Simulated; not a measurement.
# Timings for Sr2Te3: PBE, CCSD(T) and more

Sr2Te3 has 5 atoms, and is taken here with a charge of +1 and with spin multiplicity 2. A run at the CCSD(T)/def2-SVP level (124 basis functions) finished in 2.9 min, on 4 threads of an Arm Neoverse V1, building on an earlier run. Every run below took under five minutes.

Neighbour distances: Te–Te 2.86 Å, Sr–Te 3.05 to 3.25 Å, Sr–Sr 3.76 Å. Single points, computed with an electronic-structure code. Settings: unrestricted; no search from other starts; core potential. Each one ran with 4 threads of an Arm Neoverse V1.

| Method | Basis | Energy (hartree) | Correlation energy (hartree) | Wall time | Notes |
| --- | --- | --- | --- | --- | --- |
| PBE-D4 | def2-TZVP (216 functions) | −865.53683 | – | 8.0 s | started from an earlier run |
| r²SCAN-D4 | def2-TZVP (216 functions) | −865.89728 | – | 18 s | started from an earlier run |
| PBE0-D4 | def2-TZVP (216 functions) | −865.57773 | – | 18 s |  |
| CCSD(T) | def2-SVP (124 functions) | −862.29324 | −0.52783 | 2.9 min | 12 frozen orbitals; started from an earlier run |

No ratio to PBE-D4/def2-TZVP is drawn for r²SCAN-D4/def2-TZVP, PBE0-D4/def2-TZVP or CCSD(T)/def2-SVP, because of different settings or a start from an earlier run.

The CCSD(T)/def2-SVP run was launched with `dft run in.yaml --threads 4 --pin off --events-out ev --progress --plain --max-ram 4787MiB`.

Each time is the wall time of a single run on a host shared with other jobs, which makes it rough. The times of the program are those of a development build of December 2026. Results belong to these settings; their convergence is not shown here.
